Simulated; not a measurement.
# C5H7BS: results and run times by method

C5H7BS has 14 atoms, and is taken here as neutral and with spin multiplicity 1. A run at the CCSD(T)/def2-SVP level (137 basis functions) took 21 s, on 2 threads of an Intel Xeon Platinum 8375C (Ice Lake). Every run below took under a minute.

Neighbour distances include: C–S 1.79 Å, C–C 1.40 to 1.47 Å, B–C 1.74 Å, S–H 1.37 Å. Single points, run with an electronic-structure code. Hardware for each run: 2 threads of an Intel Xeon Platinum 8375C (Ice Lake).

| Method | Basis | Energy (hartree) | Correlation energy (hartree) | Wall time | Notes |
| --- | --- | --- | --- | --- | --- |
| MP2 | def2-TZVPP (326 functions) | −616.74345 | −1.10060 | 13 s | 11 frozen orbitals |
| CCSD(T) | def2-SVP (137 functions) | −616.26049 | −0.99089 | 21 s | 11 frozen orbitals |

No cost ratio is given, since the runs differ in settings.

The CCSD(T)/def2-SVP run was launched with `dft run input.yaml --threads 2 --pin off --max-ram 5220MiB --events-out events.jsonl --progress --plain --runs-dir runs`.

Each time is the wall time of a single run on a shared host, where other jobs can slow it. The times of the program are those of a development build of December 2026. Unless noted, its times include a search for a lower state from other starts. The results hold for the settings shown, and need not be converged.
